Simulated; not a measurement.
BH3O2 at 12 levels of theory: results, times and hardware

BH3O2 has 6 atoms, and is taken here as neutral and with spin multiplicity 1. A run at the CCSD(T)/def2-TZVPP level (135 basis functions) took 8.5 s, on 2 threads of an Arm Neoverse V1. Every run below took under ten seconds.

Neighbour distances: B–O 1.20 Å, O–H 0.96 Å, B–H 1.17 Å. No bond of normal length joins BHO and H2O, which come within 2.43 Å. The geometry need not be a minimum. Single points, run with an electronic-structure code. Each run used 2 threads of an Arm Neoverse V1.

Method     Basis                       Energy (hartree)  Correlation energy (hartree)  HOMO–LUMO gap (eV)  Wall time  Notes
BLYP-D4    def2-TZVPP (135 functions)  −177.19563        –                             –                   0.80 s
PBE-D4     def2-TZVPP (135 functions)  −177.01813        –                             –                   0.80 s
B97M-V     def2-TZVPP (135 functions)  −177.18026        –                             –                   3.4 s
r²SCAN-D4  def2-TZVPP (135 functions)  −177.12510        –                             –                   1.6 s
HF         STO-3G (18 functions)       −173.79108        –                             –                   0.10 s
B3LYP-D4   def2-TZVPP (135 functions)  −177.23406        –                             –                   1.1 s
PBE0-D4    def2-TZVPP (135 functions)  −177.01845        –                             9.43                0.95 s
ωB97M-V    def2-TZVPP (135 functions)  −177.16062        –                             –                   3.3 s
PBE-QIDH   def2-TZVPP (135 functions)  −176.99448        –                             –                   1.6 s      3 frozen orbitals
MP2        def2-QZVPP (261 functions)  −176.92248        −0.63830                      –                   4.6 s      3 frozen orbitals
RPA@PBE    def2-TZVPP (135 functions)  −177.16438        −0.92010                      –                   1.7 s      3 frozen orbitals
CCSD(T)    def2-TZVPP (135 functions)  −176.89899        −0.62368                      –                   8.5 s      3 frozen orbitals

On like hardware and at like settings, PBE-QIDH/def2-TZVPP took about 0.49 times as long as B97M-V/def2-TZVPP, RPA@PBE/def2-TZVPP about 0.51 times and CCSD(T)/def2-TZVPP about 2.5 times. A ratio under one can come from fewer iterations or a quieter host. No ratio to B97M-V/def2-TZVPP is drawn for PBE0-D4/def2-TZVPP or MP2/def2-QZVPP, because of different settings or a very short run.

The CCSD(T)/def2-TZVPP run was launched with:
    dft run in.yaml --threads 2 --pin off --events-out ev --progress --plain --max-ram 4352MiB

Times are wall-clock times, each measured once on a shared host, where other jobs can slow it. The program was a development build of December 2026, and later builds may differ in speed. Unless noted, its times include a search for a lower state from other starts. Results belong to these settings; their convergence is not shown here.
